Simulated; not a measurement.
# Timings for BSiH3F: PBE, CCSD(T) and more

BSiH3F has 6 atoms, and is taken here with a charge of +1 and with spin multiplicity 1. A run at the CCSD(T)/def2-TZVPP level (146 basis functions) took 11 s, on 2 threads of an Arm Neoverse V1. Every run below took under a minute.

Neighbour distances: Si–F 1.55 Å, B–Si 2.02 Å, Si–H 1.48 Å, B–H 1.19 Å. Single points, computed with an electronic-structure code. Settings: def2-TZVPP (146 functions). Each one ran with 2 threads of an Arm Neoverse V1.
- PBE-D4: 1.1 s; energy −415.44313 hartree
- r²SCAN-D4: 2.4 s; energy −415.64607 hartree
- B3LYP-D4: 1.4 s; energy −415.77067 hartree
- PBE0-D4: 1.4 s; energy −415.47872 hartree, HOMO–LUMO gap 6.54 eV
- ωB97M-V: 4.9 s; energy −415.67324 hartree
- CCSD(T) (7 frozen orbitals): 11 s; energy −415.07011 hartree, correlation energy −0.47809 hartree

At the same numerical settings on the same kind of machine, r²SCAN-D4 took about 2.1 times as long as PBE-D4, ωB97M-V about 4.4 times and CCSD(T) about 9.5 times.

The CCSD(T) run was launched with `dft run in.yaml --threads 2 --pin off --events-out ev --progress --plain --max-ram 4352MiB`.

Times are wall-clock times, each measured once on a shared host, where other jobs can slow it. The program was a development build of December 2026, and later builds may differ in speed. Unless noted, its times include a search for a lower state from other starts. Results belong to these settings; their convergence is not shown here.
